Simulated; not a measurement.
# What HF and r²SCAN cost for Si2PH5O

Si2PH5O (SMILES O=[Si]([SiH3])P) has 9 atoms, and is taken here as neutral and with spin multiplicity 1. A run at the r²SCAN-D4/def2-SVP level (93 basis functions) needed 2.3 s, on 2 threads of an AMD EPYC (Zen 3).

Neighbour distances include: Si–P 2.28 Å, Si–Si 2.32 Å, Si–O 1.51 Å, P–H 1.38 to 1.39 Å. Single points, run with an electronic-structure code. Each one ran with 2 threads of an AMD EPYC (Zen 3).

| Method | Basis | Energy (hartree) | Wall time | Notes |
| --- | --- | --- | --- | --- |
| r²SCAN-D4 | def2-SVP (93 functions) | −998.08851 | 2.3 s | no search from other starts |
| HF | STO-3G (37 functions) | −984.81686 | 0.45 s |  |

No cost ratio is given, since the runs differ in settings.

The r²SCAN-D4/def2-SVP run was launched with `dft run input.yaml --threads 2 --pin off --max-ram 4350MiB --events-out events.jsonl --progress --plain --runs-dir runs`.

Times are wall-clock times, each measured once on a host shared with other jobs, which makes it rough. The times of the program are those of a development build of December 2026. Unless noted, its times include a search for a lower state from other starts. The results hold for the settings shown, and need not be converged.
